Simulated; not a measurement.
The cost of calculations on CH6BLiSi

CH6BLiSi has 10 atoms, and is taken here as neutral and with spin multiplicity 1. A run at the CCSD(T)/def2-TZVPP level (207 basis functions) took 53 s, on 2 threads of an Arm Neoverse V2. Every run below took under a minute.

Neighbour distances include: Si–C 1.90 Å, B–Si 1.92 Å, Li–Si 2.45 Å, Si–H 1.69 Å. Single points, computed with an electronic-structure code. Settings: def2-TZVPP (207 functions). Each one ran with 2 threads of an Arm Neoverse V2.

Method     Energy (hartree)  Correlation energy (hartree)  HOMO–LUMO gap (eV)  Wall time  Notes
PBE-D4     −363.29707        –                             –                   2.4 s
r²SCAN-D4  −363.49386        –                             –                   4.7 s
B3LYP-D4   −363.61949        –                             –                   2.7 s
PBE0-D4    −363.34499        –                             3.78                2.9 s
ωB97M-V    −363.48915        –                             –                   10 s
CCSD(T)    −362.94162        −0.53763                      –                   53 s       7 frozen orbitals

At the same numerical settings on the same kind of machine, r²SCAN-D4 took about 2.0 times as long as PBE-D4, ωB97M-V about 4.3 times and CCSD(T) about 22 times.

The CCSD(T) run was launched with:
    dft run in.yaml --threads 2 --pin off --events-out ev --progress --plain --max-ram 4352MiB

Each time is the wall time of a single run on a shared host, where other jobs can slow it. The times of the program are those of a development build of December 2026. Unless noted, its times include a search for a lower state from other starts. The results hold for the settings shown, and need not be converged.
